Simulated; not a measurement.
# How long does r²SCAN take for InSi2H4F?

InSi2H4F (SMILES F[SiH-][In+][SiH3]) has 8 atoms, and is taken here as neutral and with spin multiplicity 1. A run at the r²SCAN-D4/def2-SVP level (96 basis functions) finished in 4.5 s, on 1 thread of an Intel Xeon at 2.5 GHz (Skylake/Cascade Lake). Every run below took under ten seconds.

Neighbour distances: In–Si 2.71 to 2.83 Å, Si–F 1.71 Å, Si–H 1.48 to 1.52 Å. Single points, computed with an electronic-structure code. Each run used 1 thread of an Intel Xeon at 2.5 GHz (Skylake/Cascade Lake).
- r²SCAN-D4 (def2-SVP, 96 functions; no search from other starts; core potential): 4.5 s; energy −871.06522 hartree, HOMO–LUMO gap 2.23 eV
- HF (STO-3G, 54 functions): 2.0 s; energy −6354.35583 hartree

No ratio is drawn from the two times, since the runs differ in settings.

The r²SCAN-D4/def2-SVP run was launched with `dft run input.yaml --threads 1 --pin off --max-ram 2610MiB --events-out events.jsonl --progress --plain --runs-dir runs`.

Times are wall-clock times, each measured once on a shared host, where other jobs can slow it. The times of the program are those of a development build of December 2026. Unless noted, its times include a search for a lower state from other starts. The results hold for the settings shown, and need not be converged.
